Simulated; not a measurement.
# Timings for SiH4S2O: LDA, CCSD(T) and more

SiH4S2O (SMILES O[SiH](S)S) has 8 atoms, and is taken here as neutral and with spin multiplicity 1. A run at the CCSD(T)/def2-TZVPP level (213 basis functions) needed 70 s, on 2 threads of an Arm Neoverse V2. Every run below took under five minutes.

Neighbour distances include: Si–S 2.13 to 2.14 Å, Si–O 1.64 Å, S–H 1.34 Å, Si–H 1.48 Å. Single points, run with an electronic-structure code. Each run used 2 threads of an Arm Neoverse V2.

| Method | Basis | Energy (hartree) | Correlation energy (hartree) | HOMO–LUMO gap (eV) | Dipole (D) | Wall time | Notes |
| --- | --- | --- | --- | --- | --- | --- | --- |
| LDA | def2-TZVPP (213 functions) | −1159.23517 | – | 5.26 | – | 1.4 s |  |
| BLYP-D4 | def2-TZVPP (213 functions) | −1163.68235 | – | 5.26 | – | 2.2 s |  |
| B97M-V | def2-TZVPP (213 functions) | −1163.39368 | – | 5.91 | – | 9.5 s |  |
| r²SCAN-D4 | def2-TZVPP (213 functions) | −1163.57897 | – | 5.91 | 1.56 | 5.5 s | also forces |
| HSE06-D4 | def2-TZVPP (213 functions) | −1163.19375 | – | 6.69 | – | 3.7 s |  |
| LC-ωPBE | def2-TZVPP (213 functions) | −1163.33077 | – | 12.44 | – | 2.9 s |  |
| PBE0-D4 | def2-TZVPP (213 functions) | −1163.21889 | – | 7.47 | – | 3.6 s |  |
| B2PLYP | def2-TZVPP (213 functions) | −1163.26896 | – | – | – | 5.5 s | 16 frozen orbitals |
| MP2 | def2-QZVPP (387 functions) | −1162.19252 | −0.77989 | – | – | 17 s | 16 frozen orbitals |
| RPA@PBE | def2-TZVPP (213 functions) | −1162.51587 | −1.19424 | – | – | 4.5 s | 16 frozen orbitals |
| CCSD(T) | def2-TZVPP (213 functions) | −1162.17365 | −0.79651 | – | – | 70 s | 16 frozen orbitals |

On like hardware and at like settings, B2PLYP/def2-TZVPP took about 4.1 times as long as LDA/def2-TZVPP, RPA@PBE/def2-TZVPP about 3.3 times and CCSD(T)/def2-TZVPP about 52 times. No ratio to LDA/def2-TZVPP is drawn for r²SCAN-D4/def2-TZVPP or MP2/def2-QZVPP, since the runs differ in settings.

The CCSD(T)/def2-TZVPP run was launched with `dft run in.yaml --threads 2 --pin off --events-out ev --progress --plain --max-ram 4352MiB`.

Each time is the wall time of a single run on a host shared with other jobs, which makes it rough. The times of the program are those of a development build of December 2026. Unless noted, its times include a search for a lower state from other starts. The results hold for the settings shown, and need not be converged.
